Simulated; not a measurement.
# The cost of calculations on Li4N

Li4N has 5 atoms, and is taken here with a charge of +1 and with spin multiplicity 3, which need not be its ground state. A run at the CCSD(T)/def2-TZVPP level (107 basis functions) took 7.5 s, on 4 threads of an Arm Neoverse V2, building on an earlier run. Every run below took under ten seconds.

Neighbour distances: Li–N 1.90 Å, Li–Li 2.86 to 2.90 Å. Single points, computed with an electronic-structure code. Settings: unrestricted; no search from other starts. Each run used 4 threads of an Arm Neoverse V2.

| Method | Basis | Energy (hartree) | Correlation energy (hartree) | Wall time | Notes |
| --- | --- | --- | --- | --- | --- |
| BLYP-D4 | def2-TZVP (87 functions) | −84.64883 | – | 0.75 s | started from an earlier run |
| PBE-D4 | def2-TZVP (87 functions) | −84.50045 | – | 0.75 s | started from an earlier run |
| r²SCAN-D4 | def2-TZVP (87 functions) | −84.60819 | – | 3.3 s | started from an earlier run |
| HF | STO-3G (25 functions) | −82.99953 | – | 0.10 s |  |
| B3LYP-D4 | def2-TZVP (87 functions) | −84.69166 | – | 1.1 s | started from an earlier run |
| CAM-B3LYP-D4 | def2-TZVP (87 functions) | −84.58292 | – | 1.7 s | started from an earlier run |
| HSE06-D4 | def2-TZVP (87 functions) | −84.50859 | – | 1.0 s | started from an earlier run |
| MP2 | def2-TZVP (87 functions) | −84.43914 | −0.32600 | 0.30 s | 1 frozen orbital; started from an earlier run |
| RPA@PBE | def2-TZVP (87 functions) | −84.70891 | −0.61744 | 1.1 s | 1 frozen orbital; started from an earlier run |
| CCSD(T) | def2-TZVPP (107 functions) | −84.48289 | −0.36921 | 7.5 s | 1 frozen orbital; started from an earlier run |

No ratio to PBE-D4/def2-TZVP is drawn for the higher levels, because of different settings or a start from an earlier run.

The CCSD(T)/def2-TZVPP run was launched with `dft run in.yaml --threads 4 --pin off --events-out ev --progress --plain --max-ram 3916MiB`.

Each time is the wall time of a single run on a host shared with other jobs, which makes it rough. The program was a development build of December 2026, and later builds may differ in speed. The results hold for the settings shown, and need not be converged.
